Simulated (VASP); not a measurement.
# Timings for Sn4Si3: PBE and r²SCAN

The system is a crystal of composition Sn4Si3. A run at the r²SCAN level (7 atoms, 6×6×8 k mesh) took 16 min in VASP, with 1 MPI rank on an Intel Xeon (Emerald Rapids).

Cell: 7 atoms, space group Cmmm, edges of 6.889, 6.889 and 3.964 Å, angles of 90°, 90° and 110.7°, 25.14 Å³ per atom. Single points with forces and stress, computed with VASP 6.6.1. Settings: a 6×6×8 k mesh; no spin polarisation.

| Method | Basis | Gap (eV) | Pressure (GPa) | Largest force (eV/Å) | Wall time | Hardware |
| --- | --- | --- | --- | --- | --- | --- |
| PBE | PAW (Si, Sn_d), 500 eV | none | 0.0 | 0.005 | 4.5 min | 1 MPI rank, AMD EPYC (Zen 5) |
| r²SCAN | PAW (Si, Sn_d), 550 eV | none | −1.2 | 0.179 | 16 min | 1 MPI rank, Intel Xeon (Emerald Rapids) |

No cost ratio is given, since the runs differ in hardware and settings. The time of r²SCAN includes a first step with PBE, which took 4.1 min.

Each step of the r²SCAN run was launched with `mpirun -np 1 vasp_std > vasp.out`.

Times are wall-clock times, each measured once on a shared host, where other jobs can slow it. The results hold for the settings shown, and need not be converged.
